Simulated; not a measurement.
# NbH: results and run times by method

The system is a crystal of composition NbH. A relaxation of cell and atoms at the r²SCAN level (4 atoms, 16×16×10 k mesh) needed 3.1 min, on 1 thread of an Arm Neoverse V2. Every run below took under five minutes.

Starting cell: 4 atoms, space group Cmme, edges of 3.022, 3.022 and 4.804 Å, angles of 90°, 90° and 104.7°, 10.61 Å³ per atom. Relaxations of cell and atoms, run with an electronic-structure code. Settings: a 16×16×10 k mesh; no spin polarisation. Hardware for each run: 1 thread of an Arm Neoverse V2.
- PBE (plane waves to 420 eV with PAW): 64 s; relaxed volume 10.51 Å³/atom, no gap
- r²SCAN (plane waves to 500 eV with PAW): 3.1 min; relaxed volume 10.45 Å³/atom, no gap

No ratio is drawn from the two times, since the runs differ in settings.

The r²SCAN run was launched with `dft run input.yaml --threads 1 --pin off --max-ram 2560MiB --backend cpu --events-out ev --progress --plain --runs-dir out`.

Each time is the wall time of a single run on a shared host, where other jobs can slow it. The program was a development build of December 2026, and later builds may differ in speed. Results belong to these settings; their convergence is not shown here.
